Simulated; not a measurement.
How long does CCSD(T) take for C4H6F4?

C4H6F4 has 14 atoms, and is taken here with a charge of +1 and with spin multiplicity 2. A run at the CCSD(T)/def2-TZVPP level (332 basis functions) finished in 4.7 min, on one NVIDIA H100 GPU and 2 threads of an AMD EPYC 7R13 (Zen 3). Every run below took under five minutes.

Neighbour distances: C–F 1.36 to 1.38 Å, C–C 1.51 to 1.52 Å, C–H 1.09 to 1.10 Å. Single points, computed with an electronic-structure code. Settings: unrestricted. Each run used one NVIDIA H100 GPU and 2 threads of an AMD EPYC 7R13 (Zen 3).

Method     Basis                       Energy (hartree)  Correlation energy (hartree)  Wall time  Notes
PBE-D4     def2-TZVPP (332 functions)  −554.66847        –                             21 s
r²SCAN-D4  def2-TZVPP (332 functions)  −554.97944        –                             25 s
B3LYP-D4   def2-TZVPP (332 functions)  −555.23263        –                             25 s
PBE0-D4    def2-TZVPP (332 functions)  −554.65465        –                             20 s
ωB97M-V    def2-TZVPP (332 functions)  −555.03272        –                             35 s
B2PLYP     def2-TZVPP (332 functions)  −554.85023        –                             33 s       8 frozen orbitals
MP2        def2-QZVPP (636 functions)  −554.30798        −1.78952                      76 s       8 frozen orbitals
CCSD(T)    def2-TZVPP (332 functions)  −554.25131        −1.75683                      4.7 min    8 frozen orbitals

No ratio to PBE-D4/def2-TZVPP is drawn for the higher levels, because of different settings or searches for a lower state. The T1 diagnostic reaches 0.083, so coupled cluster is less dependable here than usual.

The CCSD(T)/def2-TZVPP run was launched with:
    dft run in.yaml --threads 2 --pin off --events-out ev --progress --plain --max-ram 32768MiB --backend cuda --devices 0, --max-vram 18GiB

Times are wall-clock times, each measured once on a host shared with other jobs, which makes it rough. Other jobs may have used the GPU too. The times of the program are those of a development build of December 2026. Unless noted, its times include a search for a lower state from other starts. The results hold for the settings shown, and need not be converged.
